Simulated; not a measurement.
# C7H8: results and run times by method

C7H8 has 15 atoms, and is taken here with a charge of +1 and with spin multiplicity 2. A run at the CCSD(T)/def2-TZVPP level (329 basis functions) took 34 s, on one NVIDIA H100 GPU and 2 threads of an AMD EPYC 7R13 (Zen 3). Every run below took under a minute.

Neighbour distances: C–C 1.34 to 1.50 Å, C–H 1.09 to 1.10 Å. Single points, computed with an electronic-structure code. Settings: unrestricted. Each run used one NVIDIA H100 GPU and 2 threads of an AMD EPYC 7R13 (Zen 3).

| Method | Basis | Energy (hartree) | Correlation energy (hartree) | Wall time | Notes |
| --- | --- | --- | --- | --- | --- |
| PBE-D4 | def2-TZVPP (329 functions) | −270.95403 | – | 8.5 s |  |
| r²SCAN-D4 | def2-TZVPP (329 functions) | −271.14582 | – | 6.5 s |  |
| B3LYP-D4 | def2-TZVPP (329 functions) | −271.33476 | – | 6.0 s |  |
| PBE0-D4 | def2-TZVPP (329 functions) | −270.98217 | – | 3.9 s |  |
| ωB97M-V | def2-TZVPP (329 functions) | −271.17713 | – | 12 s |  |
| B2PLYP | def2-TZVPP (329 functions) | −271.05227 | – | 7.0 s | 7 frozen orbitals |
| MP2 | def2-QZVPP (639 functions) | −270.64855 | −1.11695 | 12 s | 7 frozen orbitals |
| CCSD(T) | def2-TZVPP (329 functions) | −270.68774 | −1.16757 | 34 s | 7 frozen orbitals |

No ratio to PBE-D4/def2-TZVPP is drawn for the higher levels, because of different settings or searches for a lower state. ⟨S²⟩ of the unrestricted determinant reaches 1.02, against 0.75 for a pure spin state.

The CCSD(T)/def2-TZVPP run was launched with `dft run in.yaml --threads 2 --pin off --events-out ev --progress --plain --max-ram 32768MiB --backend cuda --devices 0, --max-vram 18GiB`.

Each time is the wall time of a single run on a host shared with other jobs, which makes it rough. Other jobs may have used the GPU too. The times of the program are those of a development build of December 2026. Unless noted, its times include a search for a lower state from other starts. Results belong to these settings; their convergence is not shown here.
